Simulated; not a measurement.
# CaAuIn2: results and run times by method

The system is a crystal of composition CaAuIn2. A relaxation of cell and atoms at the r²SCAN level (8 atoms, 10×10×6 k mesh) finished in 13 min, on 1 thread of an Arm Neoverse V1.

Starting cell: 8 atoms, space group Cmcm, edges of 5.903, 5.903 and 7.582 Å, angles of 90°, 90° and 134.1°, 23.70 Å³ per atom. Relaxations of cell and atoms, computed with an electronic-structure code. Settings: a 10×10×6 k mesh; no spin polarisation.
- PBE (plane waves to 420 eV with PAW): 6.4 min on 1 thread of an Arm Neoverse V2; relaxed volume 24.44 Å³/atom, no gap
- r²SCAN (plane waves to 500 eV with PAW): 13 min on 1 thread of an Arm Neoverse V1; relaxed volume 23.64 Å³/atom, no gap

No cost ratio is given, since the runs differ in hardware and settings.

The r²SCAN run was launched with `dft run input.yaml --threads 1 --pin off --max-ram 2560MiB --backend cpu --events-out ev --progress --plain --runs-dir out`.

Each time is the wall time of a single run on a shared host, where other jobs can slow it. The times of the program are those of a development build of December 2026. The results hold for the settings shown, and need not be converged.
